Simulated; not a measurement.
How long does PBE0 take for ZrHF3?

ZrHF3 has 5 atoms, and is taken here as neutral and with spin multiplicity 3, which need not be its ground state. A run at the PBE0-D4/def2-TZVP level (139 basis functions) took 15 s, on 2 threads of an Intel Xeon Platinum 8259CL (Cascade Lake). Every run below took under a minute.

Neighbour distances: Zr–F 1.89 Å, Zr–H 1.85 Å. Single points, run with an electronic-structure code. Settings: def2-TZVP (139 functions); unrestricted; no search from other starts; core potential. Each run used 2 threads of an Intel Xeon Platinum 8259CL (Cascade Lake).

Method     Energy (hartree)  Wall time  Notes
PBE-D4     −347.11350        9.0 s      started from an earlier run
r²SCAN-D4  −347.28296        19 s       started from an earlier run
PBE0-D4    −347.07962        15 s

No ratio to PBE-D4 is drawn for r²SCAN-D4 or PBE0-D4, because of different settings or a start from an earlier run.

The PBE0-D4 run was launched with:
    dft run in.yaml --threads 2 --pin off --events-out ev --progress --plain --max-ram 4352MiB

Each time is the wall time of a single run on a host shared with other jobs, which makes it rough. The program was a development build of December 2026, and later builds may differ in speed. The results hold for the settings shown, and need not be converged.
